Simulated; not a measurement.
# How long does HSE06 take for Al48N47F?

The system is a supercell of composition Al48N47F with a charge of +2 per cell. A run at the HSE06 level (96 atoms, 1×1×1 shifted k mesh) needed 33 s, on one NVIDIA H100 GPU and 4 threads of an AMD EPYC 7R13 (Zen 3). Every run below took under a minute.

Cell: 96 atoms, edges of 9.341, 10.787 and 9.967 Å, angles of 90°, 10.46 Å³ per atom. Single points with forces, populations and analysis of states, computed with an electronic-structure code. Settings: a 1×1×1 shifted k mesh; no spin polarisation; symmetry off. Each one ran with one NVIDIA H100 GPU and 4 threads of an AMD EPYC 7R13 (Zen 3).

| Method | Basis | Gap (eV) | Largest force (eV/Å) | Wall time |
| --- | --- | --- | --- | --- |
| LDA | PAW, 420 eV | 4.16 | 0.084 | 5.2 s |
| PBE | PAW, 420 eV | 4.28 | 0.034 | 5.7 s |
| r²SCAN | PAW, 500 eV | 4.89 | 0.103 | 8.7 s |
| HSE06 | PAW, 420 eV | 5.64 | 0.119 | 33 s |

No ratio to PBE is drawn for r²SCAN or HSE06, because of different settings or a GPU on a shared host. The gap is 1.36 eV wider with HSE06 than with PBE.

The HSE06 run was launched with `dft run in.yaml --threads 4 --pin off --max-ram 42750MiB --runs-dir r --events-out ev --progress --plain --backend cuda --devices 0, --max-vram 37GiB`.

Times are wall-clock times, each measured once on a host shared with other jobs, which makes it rough. Other jobs may have used the GPU too. The program was a development build of December 2026, and later builds may differ in speed. Gaps lie between the cell's highest filled and lowest empty level on the k mesh. The results hold for the settings shown, and need not be converged.
